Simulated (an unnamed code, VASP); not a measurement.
# MgGeSb2: results and run times by method

The system is a crystal of composition MgGeSb2. A run at the HSE06 level (4 atoms, 4×4×4 k mesh) needed 72 min in VASP, with 1 MPI rank on an Intel Xeon (Emerald Rapids).

Cell: 4 atoms, space group P-4m2, edges of 4.402, 4.402 and 6.495 Å, angles of 90°, 31.47 Å³ per atom. Single points with forces and stress, run with VASP 6.6.1. Settings: plane waves to 520 eV with PAW (Ge_d, Mg, Sb); no spin polarisation.

| Method | k mesh | Gap (eV) | Pressure (GPa) | Largest force (eV/Å) | Wall time | Hardware | Notes |
| --- | --- | --- | --- | --- | --- | --- | --- |
| LDA | 6×6×4 | none | −1.7 | 0.002 | 28 s | 1 MPI rank, Intel Xeon 6975P-C (Granite Rapids) | also fields on a grid |
| PBE | 4×4×4 | none | 1.6 | 0.017 | 18 s | 1 MPI rank, Intel Xeon 6975P-C (Granite Rapids) |  |
| r²SCAN | 6×6×4 | none | 0.1 | 0.027 | 98 s | 1 MPI rank, Intel Xeon 6975P-C (Granite Rapids) | also fields on a grid |
| HSE06 | 4×4×4 | none | −0.4 | 0.089 | 72 min | 1 MPI rank, Intel Xeon (Emerald Rapids) |  |
| PBE0 | 4×4×4 | none | −0.6 | 0.103 | 28 min | 4 MPI ranks, AMD EPYC 7R13 (Zen 3) |  |

No ratio to PBE is drawn for r²SCAN, HSE06 or PBE0, since the runs differ in hardware or settings. The times of r²SCAN, HSE06 and PBE0 include a first step with PBE, which took 23 s, 22 s and 18 s. A busy host probably lengthened the runs of LDA and r²SCAN.

Starting cell: 8 atoms, space group P-4m2, edges of 4.412, 4.412 and 12.972 Å, angles of 90°, 31.56 Å³ per atom. Relaxation of cell and atoms, run with the unnamed code. Further output: fields on a grid. Settings: plane waves to 500 eV with PAW; a 6×6×2 k mesh; no spin polarisation; r²SCAN+rVV10. Result: relaxed volume 31.53 Å³/atom, no gap.

Starting cell: 4 atoms, space group P-4m2, edges of 4.402, 4.402 and 6.495 Å, angles of 90°, 31.47 Å³ per atom. Relaxation of cell and atoms, computed with VASP 6.6.1. Settings: plane waves to 600 eV with PAW (Ge_d, Mg, Sb); a 4×4×2 k mesh; no spin polarisation. HSE06 took 94 min with 1 MPI rank on an AMD EPYC (Zen 5). Result: relaxed volume 31.34 Å³/atom, no gap.

The time of HSE06 includes a first step with PBE, which took 24 s.

Each step of the HSE06 (single point) run was launched with `mpirun -np 1 vasp_std > vasp.out`.

Each time is the wall time of a single run on a shared host, where other jobs can slow it. The unnamed code was a development build of December 2026. The 4×4×2 mesh is coarse, and a denser one would cost more. The results hold for the settings shown, and need not be converged.
